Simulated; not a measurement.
The cost of calculations on C6H12O

C6H12O has 19 atoms, and is taken here with a charge of +1 and with spin multiplicity 2. A run at the CCSD(T)/def2-TZVPP level (385 basis functions) took 4.1 min, on one NVIDIA H100 GPU and 2 threads of an AMD EPYC 7R13 (Zen 3). Every run below took under five minutes.

Neighbour distances: C–O 1.21 Å, C–C 1.51 to 1.52 Å, C–H 1.09 to 1.10 Å. Single points, run with an electronic-structure code. Settings: unrestricted. Hardware for each run: one NVIDIA H100 GPU and 2 threads of an AMD EPYC 7R13 (Zen 3).

Method     Basis                       Energy (hartree)  Correlation energy (hartree)  Wall time  Notes
PBE-D4     def2-TZVPP (385 functions)  −310.48460        –                             13 s
r²SCAN-D4  def2-TZVPP (385 functions)  −310.69907        –                             10 s
B3LYP-D4   def2-TZVPP (385 functions)  −310.90412        –                             9.0 s
PBE0-D4    def2-TZVPP (385 functions)  −310.51188        –                             10 s
ωB97M-V    def2-TZVPP (385 functions)  −310.71462        –                             8.5 s
B2PLYP     def2-TZVPP (385 functions)  −310.59178        –                             7.5 s      7 frozen orbitals
MP2        def2-QZVPP (759 functions)  −310.17513        −1.27290                      18 s       7 frozen orbitals
CCSD(T)    def2-TZVPP (385 functions)  −310.21431        −1.32659                      4.1 min    7 frozen orbitals

No ratio to PBE-D4/def2-TZVPP is drawn for the higher levels, because of different settings or searches for a lower state.

The CCSD(T)/def2-TZVPP run was launched with:
    dft run in.yaml --threads 2 --pin off --events-out ev --progress --plain --max-ram 32768MiB --backend cuda --devices 0, --max-vram 18GiB

Times are wall-clock times, each measured once on a host shared with other jobs, which makes it rough. Other jobs may have used the GPU too. The program was a development build of December 2026, and later builds may differ in speed. Unless noted, its times include a search for a lower state from other starts. The results hold for the settings shown, and need not be converged.
